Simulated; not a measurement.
# Timings for C2H7BFNO: LDA, CCSD(T) and more

C2H7BFNO (SMILES CB(N)C(O)F) has 13 atoms, and is taken here as neutral and with spin multiplicity 1. A run at the CCSD(T)/def2-TZVPP level (284 basis functions) needed 4.3 min, on 4 threads of an Intel Xeon Platinum 8375C (Ice Lake). Every run below took under five minutes.

Neighbour distances include: C–F 1.41 Å, C–O 1.38 Å, B–N 1.39 Å, B–C 1.56 to 1.60 Å. Single points, run with an electronic-structure code. Each run used 4 threads of an Intel Xeon Platinum 8375C (Ice Lake).

| Method | Basis | Energy (hartree) | Correlation energy (hartree) | HOMO–LUMO gap (eV) | Dipole (D) | Wall time | Notes |
| --- | --- | --- | --- | --- | --- | --- | --- |
| LDA | def2-TZVPP (284 functions) | −332.64655 | – | 5.89 | – | 1.7 s |  |
| BLYP-D4 | def2-TZVPP (284 functions) | −335.21830 | – | 6.12 | – | 2.5 s |  |
| B97M-V | def2-TZVPP (284 functions) | −335.23734 | – | 6.87 | – | 6.5 s |  |
| r²SCAN-D4 | def2-TZVPP (284 functions) | −335.12202 | – | 6.73 | 2.67 | 4.3 s | also forces |
| CAM-B3LYP-D4 | def2-TZVPP (284 functions) | −335.17323 | – | 11.09 | – | 3.6 s |  |
| HSE06-D4 | def2-TZVPP (284 functions) | −334.91322 | – | 7.84 | – | 3.0 s |  |
| PBE0-D4 | def2-TZVPP (284 functions) | −334.93056 | – | 8.63 | – | 2.8 s |  |
| PBE-QIDH | def2-TZVPP (284 functions) | −334.87833 | – | – | – | 6.5 s | 6 frozen orbitals |
| MP2 | def2-QZVPP (552 functions) | −334.69186 | −1.23190 | – | – | 27 s | 6 frozen orbitals |
| RPA@PBE | def2-TZVPP (284 functions) | −335.19764 | −1.81779 | – | – | 6.0 s | 6 frozen orbitals |
| CCSD(T) | def2-TZVPP (284 functions) | −334.66897 | −1.22423 | – | – | 4.3 min | 6 frozen orbitals |

At the same numerical settings on the same kind of machine, PBE-QIDH/def2-TZVPP took about 3.9 times as long as LDA/def2-TZVPP, RPA@PBE/def2-TZVPP about 3.6 times and CCSD(T)/def2-TZVPP about 160 times. No ratio to LDA/def2-TZVPP is drawn for r²SCAN-D4/def2-TZVPP or MP2/def2-QZVPP, since the runs differ in settings.

The CCSD(T)/def2-TZVPP run was launched with `dft run in.yaml --threads 4 --pin off --events-out ev --progress --plain --max-ram 10444MiB`.

Each time is the wall time of a single run on a shared host, where other jobs can slow it. The times of the program are those of a development build of December 2026. Unless noted, its times include a search for a lower state from other starts. The results hold for the settings shown, and need not be converged.
